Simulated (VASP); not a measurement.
# The cost of calculations on SbP2

The system is a crystal of composition SbP2. A run at the r²SCAN level (6 atoms, 8×8×6 k mesh) needed 9.4 min in VASP, with 1 MPI rank on an Intel Xeon (Emerald Rapids). Every run below took under ten minutes.

Cell: 6 atoms, space group C2/c, edges of 4.721, 4.721 and 6.676 Å, angles of 99°, 99° and 90.3°, 24.18 Å³ per atom. Single points with forces and stress, run with VASP 6.6.1. Settings: an 8×8×6 k mesh; no spin polarisation.

| Method | Basis | Gap (eV) | Pressure (GPa) | Largest force (eV/Å) | Wall time | Hardware | Notes |
| --- | --- | --- | --- | --- | --- | --- | --- |
| PBE | PAW (P, Sb), 520 eV | none | −0.1 | 0.048 | 2.9 min | 1 MPI rank, Intel Xeon 6975P-C (Granite Rapids) | also fields on a grid |
| r²SCAN | PAW (P, Sb), 550 eV | none | −1.6 | 0.313 | 9.4 min | 1 MPI rank, Intel Xeon (Emerald Rapids) |  |

No ratio is drawn from the two times, since the runs differ in hardware and settings. The time of r²SCAN includes a first step with PBE, which took 2.6 min.

Each step of the r²SCAN run was launched with `mpirun -np 1 vasp_std > vasp.out`.

Each time is the wall time of a single run on a host shared with other jobs, which makes it rough. The results hold for the settings shown, and need not be converged.
